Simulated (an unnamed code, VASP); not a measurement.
# What PBE and r²SCAN cost for V2CrS4

The system is a crystal of composition V2CrS4. A run at the r²SCAN+U level (7 atoms, 8×8×4 k mesh) finished in 2.0 h in VASP, with 4 MPI ranks on an AMD EPYC 7R13 (Zen 3).

Cell: 7 atoms, space group C2/m, edges of 3.290, 5.846 and 6.473 Å, angles of 114.2°, 104.7° and 90°, 15.58 Å³ per atom. Single point with forces, stress, Bader charges, populations and fields on a grid, run with the unnamed code. Settings: plane waves to 500 eV with PAW; an 8×6×8 k mesh; spin-polarised; PBE. Result: no gap, pressure −0.8 GPa, largest force 0.182 eV/Å, net moment 2.82 μB.

Another cell: 7 atoms, space group C2/m, edges of 6.473, 6.473 and 5.846 Å, angles of 114.2°, 114.2° and 29.4°, 15.58 Å³ per atom. Single point with forces, stress and populations, computed with VASP 6.6.1. Settings: plane waves to 520 eV with PAW (Cr_pv, S, V_sv); an 8×8×4 k mesh; spin-polarised. r²SCAN+U (U = 1.28 eV on V, 1.4 eV on Cr) took 2.0 h with 4 MPI ranks on an AMD EPYC 7R13 (Zen 3). Result: no gap, pressure 4.2 GPa, largest force 0.849 eV/Å, net moment 3.25 μB.

The forces show that the atoms are well away from equilibrium. The time of r²SCAN+U includes a first step with PBE, which took 23 min.

Each step of the r²SCAN+U run was launched with `mpirun -np 4 vasp_std > vasp.out`.

Each time is the wall time of a single run on a host shared with other jobs, which makes it rough. Results belong to these settings; their convergence is not shown here.
